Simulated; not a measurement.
What LDA and CCSD(T) cost for C3H4FI

C3H4FI (SMILES FC1(I)CC1) has 9 atoms, and is taken here as neutral and with spin multiplicity 1. A run at the CCSD(T)/def2-TZVPP level (230 basis functions) took 3.4 min, on 4 threads of an Arm Neoverse V1. Every run below took under five minutes.

Neighbour distances: C–I 2.11 Å, C–F 1.35 Å, C–C 1.48 to 1.52 Å, C–H 1.08 Å. Single points, computed with an electronic-structure code. Settings: core potential. Each one ran with 4 threads of an Arm Neoverse V1.

Method        Basis                       Energy (hartree)  Correlation energy (hartree)  HOMO–LUMO gap (eV)  Dipole (D)  Wall time  Notes
LDA           def2-TZVPP (230 functions)  −512.19126        –                             4.16                –           1.1 s
BLYP-D4       def2-TZVPP (230 functions)  −514.21502        –                             4.15                –           1.9 s
B97M-V        def2-TZVPP (230 functions)  −514.27485        –                             4.75                –           9.5 s
r²SCAN-D4     def2-TZVPP (230 functions)  −514.32774        –                             4.66                2.10        4.3 s      also forces
CAM-B3LYP-D4  def2-TZVPP (230 functions)  −514.24025        –                             8.64                –           3.1 s
HSE06-D4      def2-TZVPP (230 functions)  −514.09270        –                             5.51                –           2.9 s
PBE0-D4       def2-TZVPP (230 functions)  −514.10562        –                             6.28                –           2.7 s
PBE-QIDH      def2-TZVPP (230 functions)  −513.91535        –                             –                   –           5.5 s      8 frozen orbitals
MP2           def2-QZVPP (430 functions)  −513.54733        −1.47045                      –                   –           19 s       8 frozen orbitals
RPA@PBE       def2-TZVPP (230 functions)  −513.80305        −1.78901                      –                   –           5.5 s      8 frozen orbitals
CCSD(T)       def2-TZVPP (230 functions)  −513.34216        −1.27603                      –                   –           3.4 min    8 frozen orbitals

At the same numerical settings on the same kind of machine, PBE-QIDH/def2-TZVPP took about 4.8 times as long as LDA/def2-TZVPP, RPA@PBE/def2-TZVPP about 4.8 times and CCSD(T)/def2-TZVPP about 180 times. No ratio to LDA/def2-TZVPP is drawn for r²SCAN-D4/def2-TZVPP or MP2/def2-QZVPP, since the runs differ in settings.

The CCSD(T)/def2-TZVPP run was launched with:
    dft run in.yaml --threads 4 --pin off --events-out ev --progress --plain --max-ram 10444MiB

Times are wall-clock times, each measured once on a shared host, where other jobs can slow it. The times of the program are those of a development build of December 2026. Unless noted, its times include a search for a lower state from other starts. Results belong to these settings; their convergence is not shown here.
